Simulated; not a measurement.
How long does CCSD(T) take for C2H4F2OSi?

C2H4F2OSi (SMILES C[Si](F)(F)C=O) has 10 atoms, and is taken here as neutral and with spin multiplicity 1. A run at the CCSD(T)/def2-TZVPP level (253 basis functions) needed 4.1 min, on 4 threads of an Arm Neoverse V1. Every run below took under five minutes.

Neighbour distances: Si–F 1.59 Å, Si–C 1.83 to 1.91 Å, C–O 1.21 Å, C–H 1.09 to 1.12 Å. Single points, run with an electronic-structure code. Hardware for each run: 4 threads of an Arm Neoverse V1.

Method     Basis                       Energy (hartree)  Correlation energy (hartree)  HOMO–LUMO gap (eV)  Dipole (D)  Wall time  Notes
PBE-D4     def2-TZVPP (253 functions)  −642.80210        –                             2.70                0.96        2.7 s      also forces
r²SCAN-D4  def2-TZVPP (253 functions)  −643.13021        –                             3.18                0.98        5.5 s      also forces
B3LYP-D4   def2-TZVPP (253 functions)  −643.35513        –                             4.94                0.95        5.0 s      also forces
PBE0-D4    def2-TZVPP (253 functions)  −642.83471        –                             5.41                –           3.2 s
ωB97X-V    def2-TZVPP (253 functions)  −643.15733        –                             10.26               –           8.5 s
B2PLYP     def2-TZVPP (253 functions)  −642.98082        –                             –                   –           6.5 s      10 frozen orbitals
MP2        def2-QZVPP (475 functions)  −642.33646        −1.26628                      –                   –           25 s       10 frozen orbitals
CCSD(T)    def2-TZVPP (253 functions)  −642.27976        −1.23561                      –                   –           4.1 min    10 frozen orbitals

With matching settings and hardware, r²SCAN-D4/def2-TZVPP took about 2.0 times as long as PBE-D4/def2-TZVPP, and B3LYP-D4/def2-TZVPP about 1.8 times. No ratio to PBE-D4/def2-TZVPP is drawn for the other higher levels, since the runs differ in settings.

The CCSD(T)/def2-TZVPP run was launched with:
    dft run in.yaml --threads 4 --pin off --events-out ev --progress --plain --max-ram 10444MiB

Each time is the wall time of a single run on a shared host, where other jobs can slow it. The times of the program are those of a development build of December 2026. Unless noted, its times include a search for a lower state from other starts. Results belong to these settings; their convergence is not shown here.
